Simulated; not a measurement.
# Timings for SiPH2O2: HF and r²SCAN

SiPH2O2 (SMILES [O]P[SiH]=O) has 6 atoms, and is taken here as neutral and with spin multiplicity 2. A run at the r²SCAN-D4/def2-SVP level (74 basis functions) finished in 8.1 s, on 1 thread of an AMD EPYC (Zen 3). Every run below took under ten seconds.

Neighbour distances include: Si–P 2.28 Å, P–O 1.47 Å, Si–O 1.50 Å, P–H 1.44 Å. Single points, computed with an electronic-structure code. Settings: unrestricted. Each run used 1 thread of an AMD EPYC (Zen 3).

| Method | Basis | Energy (hartree) | Wall time | Notes |
| --- | --- | --- | --- | --- |
| r²SCAN-D4 | def2-SVP (74 functions) | −781.99771 | 8.1 s | no search from other starts |
| HF | STO-3G (30 functions) | −771.23200 | 3.9 s |  |

No cost ratio is given, since the runs differ in settings. ⟨S²⟩ of the unrestricted determinant reaches 1.30, against 0.75 for a pure spin state.

The r²SCAN-D4/def2-SVP run was launched with `dft run input.yaml --threads 1 --pin off --max-ram 2610MiB --events-out events.jsonl --progress --plain --runs-dir runs`.

Times are wall-clock times, each measured once on a host shared with other jobs, which makes it rough. The times of the program are those of a development build of December 2026. Unless noted, its times include a search for a lower state from other starts. The results hold for the settings shown, and need not be converged.
